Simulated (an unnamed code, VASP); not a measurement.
# Timings for C32H: PBE, PBE0 and more

The system is a supercell of composition C32H. A run at the PBE0 level (33 atoms, 1×1×1 shifted k mesh) finished in 12 min in VASP, with 1 MPI rank on an Intel Xeon Platinum 8259CL (Cascade Lake).

Cell: 33 atoms, edges of 6.186 Å, angles of 109.5°, 5.52 Å³ per atom. Single points with forces, run with the unnamed code. Settings: a 1×1×1 shifted k mesh; spin-polarised; total moment held. Hardware for each run: one NVIDIA H100 GPU and 2 threads of an AMD EPYC 7R13 (Zen 3).
- LDA (plane waves to 420 eV with PAW (an earlier set)): gap 0.78 eV, largest force 0.249 eV/Å, net moment 1.00 μB
- PBE (plane waves to 550 eV with PAW (an earlier set)): gap 1.09 eV, largest force 0.006 eV/Å, net moment 1.00 μB
- r²SCAN (plane waves to 500 eV with PAW (an earlier set)): gap 1.79 eV, largest force 0.288 eV/Å, net moment 1.00 μB

No ratio to PBE is drawn for r²SCAN, since the runs differ in settings.

Cell: 33 atoms, edges of 6.186 Å, angles of 109.5°, 5.52 Å³ per atom. Its atoms' positions may differ from those above. Single points with forces, stress, populations and fields on a grid, run with VASP 6.6.1. Settings: plane waves to 520 eV with PAW (C, H); a 1×1×1 shifted k mesh; spin-polarised; total moment held. Each one ran with 1 MPI rank on an Intel Xeon Platinum 8259CL (Cascade Lake).
- PBE: 2.7 min; pressure 11.8 GPa, largest force 2.902 eV/Å, net moment 1.00 μB
- PBE0 (PRECFOCK = Fast): 12 min; pressure 1.7 GPa, largest force 2.868 eV/Å, net moment 1.00 μB

No cost ratio is given, since the runs differ in settings. The forces show that the atoms are well away from equilibrium. The time of PBE0 includes a first step with PBE, which took 3.4 min.

Each step of the PBE0 run was launched with `mpirun -np 1 vasp_std > vasp.out`.

Each time is the wall time of a single run on a shared host, where other jobs can slow it. The unnamed code was a development build of December 2026. Gaps lie between the cell's highest filled and lowest empty level on the k mesh. The 1×1×1 mesh is coarse, and a denser one would cost more. The results hold for the settings shown, and need not be converged.
